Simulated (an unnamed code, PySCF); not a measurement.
How long does CCSD(T) take for C2H6O2Si?

C2H6O2Si (SMILES COC(=O)[SiH3]) has 11 atoms, and is taken here as neutral and with spin multiplicity 1. A run at the CCSD(T)/def2-TZVPP level (250 basis functions) finished in 37 s in the unnamed code, on 4 threads of an Intel Xeon 6975P-C (Granite Rapids).

Neighbour distances: Si–C 1.92 Å, C–O 1.20 to 1.43 Å, Si–H 1.48 Å, C–H 1.09 Å. Single points, run with the unnamed code. Hardware for each run: 4 threads of an Intel Xeon 6975P-C (Granite Rapids).

Method        Basis                       Energy (hartree)  Correlation energy (hartree)  HOMO–LUMO gap (eV)  Dipole (D)  Wall time  Notes
LDA           def2-TZVPP (250 functions)  −516.88016        –                             4.56                –           0.70 s
BLYP-D4       def2-TZVPP (250 functions)  −519.81459        –                             4.63                –           1.0 s
B97M-V        def2-TZVPP (250 functions)  −519.73745        –                             5.21                –           3.2 s
r²SCAN-D4     def2-TZVPP (250 functions)  −519.71214        –                             5.08                1.75        2.0 s      also forces
CAM-B3LYP-D4  def2-TZVPP (250 functions)  −519.78049        –                             9.77                –           1.7 s
HSE06-D4      def2-TZVPP (250 functions)  −519.46489        –                             6.36                –           1.6 s
PBE0-D4       def2-TZVPP (250 functions)  −519.48330        –                             7.15                –           1.4 s
PBE-QIDH      def2-TZVPP (250 functions)  −519.35723        –                             –                   –           2.7 s      9 frozen orbitals
MP2           def2-QZVPP (478 functions)  −518.99428        −0.98704                      –                   –           12 s       9 frozen orbitals
RPA@PBE       def2-TZVPP (250 functions)  −519.42033        −1.50320                      –                   –           2.5 s      9 frozen orbitals
CCSD(T)       def2-TZVPP (250 functions)  −518.98161        −0.99397                      –                   –           37 s       9 frozen orbitals

At the same numerical settings on the same kind of machine, PBE-QIDH/def2-TZVPP took about 2.7 times as long as BLYP-D4/def2-TZVPP, RPA@PBE/def2-TZVPP about 2.5 times and CCSD(T)/def2-TZVPP about 37 times. No ratio to BLYP-D4/def2-TZVPP is drawn for r²SCAN-D4/def2-TZVPP or MP2/def2-QZVPP, since the runs differ in settings.

Another geometry was used too. Neighbour distances: Si–C 1.93 Å, C–O 1.20 to 1.42 Å, Si–H 1.49 Å, C–H 1.10 Å. NMR calculations, run with PySCF 2.14.0 (with in-house routines). Settings: density fitting. Hardware for each run: 1 thread of an Arm Neoverse V2.

Method  Basis                     Mean C shielding (ppm)  Mean H shielding (ppm)  HOMO–LUMO gap (eV)  Notes
KT2     pcSseg-2 (271 functions)  68.7                    27.31                   4.80
PBE0    pcSseg-1 (122 functions)  66.9                    27.41                   7.25                also field gradients and fields on a grid

The CCSD(T)/def2-TZVPP run was launched with:
    dft run in.yaml --threads 4 --pin off --events-out ev --progress --plain --max-ram 10444MiB

Each time is the wall time of a single run on a host shared with other jobs, which makes it rough. The unnamed code was a development build of December 2026, and later builds may differ in speed. Unless noted, its times include a search for a lower state from other starts. The results hold for the settings shown, and need not be converged.
